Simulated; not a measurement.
# What r²SCAN and CCSD(T) cost for AlGe2HCl

AlGe2HCl has 5 atoms, and is taken here with a charge of +1 and with spin multiplicity 1. A run at the CCSD(T)/def2-SVP level (105 basis functions) needed 43 s, on 1 thread of an Intel Xeon at 2.5 GHz (Skylake/Cascade Lake). Every run below took under a minute.

Neighbour distances include: Ge–Ge 2.55 Å, Ge–Cl 2.68 Å, Al–Ge 2.44 to 2.81 Å, Al–Cl 2.15 Å. Single points, computed with an electronic-structure code. Each one ran with 1 thread of an Intel Xeon at 2.5 GHz (Skylake/Cascade Lake).

| Method | Basis | Energy (hartree) | Correlation energy (hartree) | Wall time | Notes |
| --- | --- | --- | --- | --- | --- |
| MP2 | def2-TZVPP (194 functions) | −4853.24361 | −0.71910 | 33 s | 28 frozen orbitals |
| CCSD(T) | def2-SVP (105 functions) | −4852.40638 | −0.65750 | 43 s | 28 frozen orbitals |

No ratio is drawn from the two times, since the runs differ in settings.

Another geometry was used too. Neighbour distances include: Ge–Ge 2.55 Å, Ge–Cl 2.65 Å, Al–Ge 2.45 to 2.85 Å, Al–Cl 2.05 Å. Single point, computed with an electronic-structure code. Settings: def2-SVP (105 functions); no search from other starts. r²SCAN-D4 took 8.4 s on 1 thread of an Intel Xeon at 2.5 GHz (Skylake/Cascade Lake). Result: energy −4856.19277 hartree, HOMO–LUMO gap 1.75 eV.

A busy host probably lengthened the run of r²SCAN-D4.

The CCSD(T)/def2-SVP run was launched with `dft run input.yaml --threads 1 --pin off --max-ram 2610MiB --events-out events.jsonl --progress --plain --runs-dir runs`.

Each time is the wall time of a single run on a host shared with other jobs, which makes it rough. The times of the program are those of a development build of December 2026. Unless noted, its times include a search for a lower state from other starts. Results belong to these settings; their convergence is not shown here.
